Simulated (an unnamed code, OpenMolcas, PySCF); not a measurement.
# The cost of calculations on C3H10OSi

C3H10OSi (SMILES C[Si](C)(C)O) has 15 atoms, and is taken here as neutral and with spin multiplicity 3, which need not be its ground state.

Neighbour distances: Si–O 1.66 Å, Si–C 1.86 to 1.87 Å, O–H 0.96 Å, C–H 1.09 Å. Single points, computed with PySCF 2.14.0. Settings: unrestricted.

| Method | Basis | Energy (hartree) | Dipole (D) | Wall time | Hardware | Notes |
| --- | --- | --- | --- | --- | --- | --- |
| PBE | 6-31G* (94 functions) | −484.42783 | 2.43 | 90 s | 1 thread, Arm Neoverse V1 |  |
| SVWN5 | 6-31G* (94 functions) | −481.97742 | 2.48 | 56 s | 1 thread, Arm Neoverse V1 |  |
| M06-L | 6-31G* (94 functions) | −484.78922 | 2.24 | 3.1 min | 1 thread, Arm Neoverse V1 |  |
| r²SCAN | 6-31G* (94 functions) | −484.68689 | 2.59 | 3.4 min | 1 thread, Arm Neoverse V1 |  |
| HF | 3-21G (69 functions) | −480.43019 | 1.78 | 3.6 s | 1 thread, Arm Neoverse V2 |  |
| B3LYP | 6-31G* (94 functions) | −484.85181 | 2.45 | 93 s | 1 thread, Arm Neoverse V1 |  |
| PBE0 | 6-31G* (94 functions) | −484.47337 | 2.40 | 92 s | 1 thread, Arm Neoverse V1 |  |
| B2PLYP | 6-31G* (94 functions) | −484.44421 | – | 94 s | 1 thread, Arm Neoverse V2 | 9 frozen orbitals |

On like hardware and at like settings, r²SCAN/6-31G* took about 2.3 times as long as PBE/6-31G*. No ratio to PBE/6-31G* is drawn for the other higher levels, because of different hardware or possibly different loads on the hosts.

The geometry is the same as above. Single points, run with the unnamed code. Each run used 1 thread of an Arm Neoverse V2.

| Method | Basis | Energy (hartree) | Correlation energy (hartree) | Notes |
| --- | --- | --- | --- | --- |
| B3LYP | 6-31G* (99 functions) | −484.85848 | – | unrestricted |
| BCCD(T) | ANO-RCC-VDZ (69 functions) | −484.17934 | −0.49528 | 9 frozen orbitals; restricted open-shell; density fitting |

The geometry is the same as above. Single points, run with OpenMolcas 26.06. Settings: 6-31G* (94 functions); unrestricted. Hardware for each run: 1 thread of an Arm Neoverse V1.

| Method | Energy (hartree) | Dipole (D) |
| --- | --- | --- |
| PBE | −484.42783 | 2.43 |
| r²SCAN | −484.68691 | 2.59 |
| HF | −482.99922 | 2.75 |
| PBE0 | −484.47337 | 2.40 |

The BCCD(T)/ANO-RCC-VDZ run was launched with `dft run in.yaml --threads 1 --pin off --max-ram 3480MiB --events-out events.jsonl --progress --plain --runs-dir runs`.

Each time is the wall time of a single run on a host shared with other jobs, which makes it rough. The unnamed code was a development build of December 2026. Results belong to these settings; their convergence is not shown here.
